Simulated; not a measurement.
# The cost of calculations on Ba2CdGe2O7

The system is a periodic cell of composition Ba2CdGe2O7. A run at the r²SCAN level (24 atoms, 3×3×5 k mesh) finished in 2.7 min, on 1 thread of an Arm Neoverse V2.

Cell: 24 atoms, space group P-42_1m, edges of 8.691, 8.691 and 5.558 Å, angles of 90°, 17.49 Å³ per atom. Single points with forces, stress, populations and field gradients, computed with an electronic-structure code. Settings: a 3×3×5 k mesh; no spin polarisation. Hardware for each run: 1 thread of an Arm Neoverse V2.

| Method | Basis | Gap (eV) | Pressure (GPa) | Largest force (eV/Å) | Wall time |
| --- | --- | --- | --- | --- | --- |
| PBE | PAW, 420 eV | 3.03 | 2.6 | 0.510 | 89 s |
| r²SCAN | PAW, 500 eV | 3.49 | −1.0 | 0.088 | 2.7 min |

No ratio is drawn from the two times, since the runs differ in settings.

The r²SCAN run was launched with `dft run input.yaml --threads 1 --pin off --max-ram 2560MiB --backend cpu --events-out ev --progress --plain --runs-dir out`.

Times are wall-clock times, each measured once on a host shared with other jobs, which makes it rough. The program was a development build of December 2026, and later builds may differ in speed. Gaps are read on the k mesh, which can miss the band edges. Results belong to these settings; their convergence is not shown here.
